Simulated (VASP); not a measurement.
# P48: results and run times by method

The system is a slab of composition P48. A run at the r²SCAN level (48 atoms, 1×1×1 k mesh) needed 49 min in VASP, with 1 MPI rank on an Intel Xeon.

Cell: 48 atoms, edges of 13.141, 13.298 and 18.000 Å, angles of 90°. Single points with forces and stress, computed with VASP 6.6.1. Settings: plane waves to 520 eV with PAW (P); a 1×1×1 k mesh; no spin polarisation.
- PBEsol: 34 min with 1 MPI rank on an AMD EPYC 7R43 (Zen 3); gap 0.70 eV, largest force 0.117 eV/Å
- r²SCAN: 49 min with 1 MPI rank on an Intel Xeon; gap 0.93 eV, largest force 0.335 eV/Å

No cost ratio is given, since the runs differ in hardware and settings. The gap is 0.23 eV wider with r²SCAN than with PBEsol. The time of r²SCAN includes a first step with PBE, which took 13 min. A busy host probably lengthened the run of PBEsol.

Each step of the r²SCAN run was launched with `mpirun -np 1 vasp_gam > vasp.out`.

Times are wall-clock times, each measured once on a host shared with other jobs, which makes it rough. Gaps lie between the cell's highest filled and lowest empty level on the k mesh. The results hold for the settings shown, and need not be converged.
